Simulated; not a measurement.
# Timings for AlH3O2F: PBE and PBE0

AlH3O2F has 7 atoms, and is taken here as neutral and with spin multiplicity 2. A geometry optimisation at the PBE0-D4/def2-SVP level (75 basis functions) needed 21 s, on 2 threads of an AMD EPYC 7R32 (Zen 2). Every run below took under a minute.

Neighbour distances at the start: Al–F 1.67 Å, Al–O 1.68 to 1.74 Å, Al–H 1.77 Å, O–H 0.96 to 0.97 Å. Geometry optimisation, run with an electronic-structure code. Settings: def2-SVP (75 functions); unrestricted. PBE0-D4 took 21 s on 2 threads of an AMD EPYC 7R32 (Zen 2). Result: energy −493.96970 hartree, dipole 0.77 D.

Neighbour distances at the start: Al–F 1.68 Å, Al–O 1.74 Å, Al–H 1.60 Å, O–H 0.98 Å. Geometry optimisation, run with an electronic-structure code. Settings: 6-31G* (70 functions); unrestricted. PBE-D4 took 27 s on 2 threads of an Arm Neoverse V1. Result: energy −494.19074 hartree, dipole 1.90 D.

The PBE0-D4/def2-SVP run was launched with `dft run input.yaml --threads 2 --pin off --max-ram 3072MiB --backend cpu --events-out ev --progress --plain --runs-dir out`.

Each time is the wall time of a single run on a host shared with other jobs, which makes it rough. The program was a development build of December 2026, and later builds may differ in speed. Unless noted, its times include a search for a lower state from other starts. The results hold for the settings shown, and need not be converged.
